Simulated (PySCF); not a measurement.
# C7H16O2Si at 2 levels of theory: results, times and hardware

C7H16O2Si (SMILES CO[SiH2]OCC1CCCC1) has 26 atoms, and is taken here as neutral and with spin multiplicity 1. An NMR calculation at the B3LYP/pcSseg-1 level (257 basis functions) needed 45 s in PySCF, on 1 thread of an Intel Xeon 6975P-C (Granite Rapids). Every run below took under a minute.

Neighbour distances include: Si–O 1.65 to 1.66 Å, C–O 1.40 Å, C–C 1.52 to 1.55 Å, Si–H 1.48 to 1.50 Å. NMR calculations, computed with PySCF 2.14.0 (with in-house routines). Settings: pcSseg-1 (257 functions); density fitting. Hardware for each run: 1 thread of an Intel Xeon 6975P-C (Granite Rapids).
- B3LYP: 45 s; mean C shielding 137.4 ppm, mean H shielding 28.87 ppm, HOMO–LUMO gap 8.54 eV
- PBE0 (also field gradients): 49 s; mean C shielding 143.9 ppm, mean H shielding 28.76 ppm, HOMO–LUMO gap 9.06 eV

No cost ratio is given, since the runs differ in settings.

Each time is the wall time of a single run on a host shared with other jobs, which makes it rough. Results belong to these settings; their convergence is not shown here.
